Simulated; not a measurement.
# What PBEsol and HSE06 cost for AgGa32N32

The system is a supercell of composition AgGa32N32 with a charge of +1 per cell. A run at the HSE06 level (65 atoms, 1×1×1 shifted k mesh) needed 14 s, on one NVIDIA GB200 GPU and 8 threads of an Arm Neoverse V2. Every run below took under a minute.

Cell: 65 atoms, edges of 8.996 Å, angles of 90°, 11.20 Å³ per atom. Single point with forces, populations and analysis of states, run with an electronic-structure code. Settings: plane waves to 420 eV with PAW; a 1×1×1 shifted k mesh; no spin polarisation; symmetry off. HSE06 took 14 s on one NVIDIA GB200 GPU and 8 threads of an Arm Neoverse V2. Result: gap 3.73 eV, largest force 0.158 eV/Å.

Starting cell: 65 atoms, edges of 8.996 Å, angles of 90°, 11.20 Å³ per atom. Its atoms' positions may differ from those above. Relaxation of the atoms, run with an electronic-structure code. Further output: populations. Settings: plane waves to 420 eV with PAW; a 1×1×1 shifted k mesh; no spin polarisation; symmetry off. PBEsol took 5.8 s on one NVIDIA GB200 GPU and 8 threads of an Arm Neoverse V2. Result: gap 2.40 eV.

The HSE06 run was launched with `dft run in.yaml --threads 8 --pin off --max-ram 118750MiB --runs-dir r --events-out ev --progress --plain --backend cuda --devices 0, --max-vram 170GiB`.

Times are wall-clock times, each measured once on a host shared with other jobs, which makes it rough. Other jobs may have used the GPU too. The program was a development build of December 2026, and later builds may differ in speed. Gaps lie between the cell's highest filled and lowest empty level on the k mesh. The 1×1×1 mesh is coarse, and a denser one would cost more. The results hold for the settings shown, and need not be converged.
